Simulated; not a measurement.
# Timings for MgGa32N32: PBEsol and HSE06

The system is a supercell of composition MgGa32N32 with a charge of −1 per cell. A run at the HSE06 level (65 atoms, 1×1×1 shifted k mesh) finished in 48 s, on one NVIDIA GB300 GPU and 8 threads of an Arm Neoverse V2. Every run below took under a minute.

Cell: 65 atoms, edges of 8.996 Å, angles of 90°, 11.20 Å³ per atom. Single point with forces, populations and analysis of states, computed with an electronic-structure code. Settings: plane waves to 420 eV with PAW; a 1×1×1 shifted k mesh; spin-polarised; symmetry off. HSE06 took 48 s on one NVIDIA GB300 GPU and 8 threads of an Arm Neoverse V2. Result: gap 0.38 eV, largest force 0.183 eV/Å, net moment 1.00 μB.

At one k point in this cell, the results of HSE06 may be off.

Starting cell: 65 atoms, edges of 8.996 Å, angles of 90°, 11.20 Å³ per atom. Its atoms' positions may differ from those above. Relaxation of the atoms, run with an electronic-structure code. Further output: populations. Settings: plane waves to 420 eV with PAW; a 1×1×1 shifted k mesh; spin-polarised; symmetry off. PBEsol took 25 s on one NVIDIA GB300 GPU and 8 threads of an Arm Neoverse V2. Result: gap 0.06 eV, net moment 0.89 μB.

The HSE06 run was launched with `dft run in.yaml --threads 8 --pin off --max-ram 118750MiB --runs-dir r --events-out ev --progress --plain --backend cuda --devices 0,`.

Times are wall-clock times, each measured once on a host shared with other jobs, which makes it rough. Other jobs may have used the GPU too. The program was a development build of December 2026, and later builds may differ in speed. With spin, its times can include a search for a lower state. Gaps lie between the cell's highest filled and lowest empty level on the k mesh. The 1×1×1 mesh is coarse, and a denser one would cost more. The results hold for the settings shown, and need not be converged.
